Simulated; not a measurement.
# C10H19GeN: results and run times by method

C10H19GeN has 31 atoms, and is taken here with a charge of −1 and with spin multiplicity 2. A run at the PBE0-D4/def2-SVP level (281 basis functions) finished in 21 s, on 4 threads of an Intel Xeon at 2.6 GHz. Every run below took under a minute.

Neighbour distances include: Ge–N 1.84 Å, Ge–C 1.94 to 1.95 Å, C–N 1.45 Å, C–C 1.34 to 1.53 Å. Single points, computed with an electronic-structure code. Settings: def2-SVP (281 functions); unrestricted; no search from other starts. Each run used 4 threads of an Intel Xeon at 2.6 GHz.

| Method | Energy (hartree) | Wall time | Notes |
| --- | --- | --- | --- |
| LDA | −2516.25250 | 4.9 s | started from an earlier run |
| PBE-D4 | −2522.66320 | 9.5 s | started from an earlier run |
| PBE0-D4 | −2522.77682 | 21 s |  |

No ratio to PBE-D4 is drawn for PBE0-D4, since the runs differ in settings. The highest filled level lies above zero in at least one run, where the extra charge is then held only by the finite basis.

The PBE0-D4 run was launched with `dft run in.yaml --threads 4 --pin off --events-out ev --progress --plain --max-ram 6963MiB`.

Times are wall-clock times, each measured once on a host shared with other jobs, which makes it rough. The program was a development build of December 2026, and later builds may differ in speed. Results belong to these settings; their convergence is not shown here.
